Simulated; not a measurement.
# CH3S2: results and run times by method

CH3S2 has 6 atoms, and is taken here as neutral and with spin multiplicity 2. A run at the CCSD(T)/def2-TZVPP level (157 basis functions) took 72 s, on 2 threads of an Arm Neoverse V2. Every run below took under five minutes.

Neighbour distances: C–S 1.72 to 1.73 Å, S–H 1.34 to 1.35 Å, C–H 1.08 Å. Single points, run with an electronic-structure code. Settings: def2-TZVPP (157 functions); unrestricted. Each run used 2 threads of an Arm Neoverse V2.
- PBE-D4: 2.6 s; energy −835.88966 hartree
- r²SCAN-D4: 6.5 s; energy −836.20341 hartree
- B3LYP-D4: 3.7 s; energy −836.32378 hartree
- PBE0-D4: 4.0 s; energy −835.95730 hartree
- ωB97M-V: 13 s; energy −836.20907 hartree
- CCSD(T) (11 frozen orbitals): 72 s; energy −835.24051 hartree, correlation energy −0.57167 hartree

No ratio to PBE-D4 is drawn for the higher levels, because of different settings or searches for a lower state.

The CCSD(T) run was launched with `dft run in.yaml --threads 2 --pin off --events-out ev --progress --plain --max-ram 4352MiB`.

Times are wall-clock times, each measured once on a host shared with other jobs, which makes it rough. The times of the program are those of a development build of December 2026. Unless noted, its times include a search for a lower state from other starts. The results hold for the settings shown, and need not be converged.
